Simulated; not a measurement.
How long does HSE06 take for TaZn31Se32?

The system is a supercell of composition TaZn31Se32. A run at the HSE06 level (64 atoms, 1×1×1 shifted k mesh) took 84 s, on one NVIDIA GB200 GPU and 8 threads of an Arm Neoverse V2. Every run below took under five minutes.

Cell: 64 atoms, edges of 11.267 Å, angles of 90°, 22.35 Å³ per atom. Single point with forces, populations and analysis of states, computed with an electronic-structure code. Settings: plane waves to 420 eV with PAW; a 1×1×1 shifted k mesh; spin-polarised; symmetry off. HSE06 took 84 s on one NVIDIA GB200 GPU and 8 threads of an Arm Neoverse V2. Result: largest force 0.384 eV/Å.

At one k point in this cell, the results of HSE06 may be off.

Starting cell: 64 atoms, edges of 11.267 Å, angles of 90°, 22.35 Å³ per atom. Its atoms' positions may differ from those above. Relaxation of the atoms, computed with an electronic-structure code. Further output: populations. Settings: plane waves to 420 eV with PAW; a 1×1×1 shifted k mesh; spin-polarised; symmetry off. PBEsol took 9.6 s on one NVIDIA GB200 GPU and 8 threads of an Arm Neoverse V2. Result: gap 0.42 eV, net moment 3.00 μB.

The HSE06 run was launched with:
    dft run in.yaml --threads 8 --pin off --max-ram 118750MiB --runs-dir r --events-out ev --progress --plain --backend cuda --devices 0, --max-vram 170GiB

Each time is the wall time of a single run on a host shared with other jobs, which makes it rough. Other jobs may have used the GPU too. The program was a development build of December 2026, and later builds may differ in speed. With spin, its times can include a search for a lower state. Gaps lie between the cell's highest filled and lowest empty level on the k mesh. The results hold for the settings shown, and need not be converged.
